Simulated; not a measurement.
# Ga2BHO: results and run times by method

Ga2BHO has 5 atoms, and is taken here as neutral and with spin multiplicity 1. A run at the r²SCAN-D4/def2-SVP level (97 basis functions) finished in 1.0 s, on 2 threads of an Intel Xeon Platinum 8488C (Sapphire Rapids). Every run below took under ten seconds.

Neighbour distances: Ga–O 1.98 Å, B–O 1.23 Å. No bond of normal length joins GaBO, Ga and H, which come within 2.27 Å. Single points, computed with an electronic-structure code. Each run used 2 threads of an Intel Xeon Platinum 8488C (Sapphire Rapids).

| Method | Basis | Energy (hartree) | HOMO–LUMO gap (eV) | Wall time | Notes |
| --- | --- | --- | --- | --- | --- |
| r²SCAN-D4 | def2-SVP (97 functions) | −3949.73404 | 2.70 | 1.0 s | no search from other starts |
| HF | STO-3G (47 functions) | −3900.36483 | – | 3.3 s |  |

No cost ratio is given, since the runs differ in settings.

The r²SCAN-D4/def2-SVP run was launched with `dft run input.yaml --threads 2 --pin off --max-ram 4350MiB --events-out events.jsonl --progress --plain --runs-dir runs`.

Each time is the wall time of a single run on a shared host, where other jobs can slow it. The times of the program are those of a development build of December 2026. Unless noted, its times include a search for a lower state from other starts. Results belong to these settings; their convergence is not shown here.
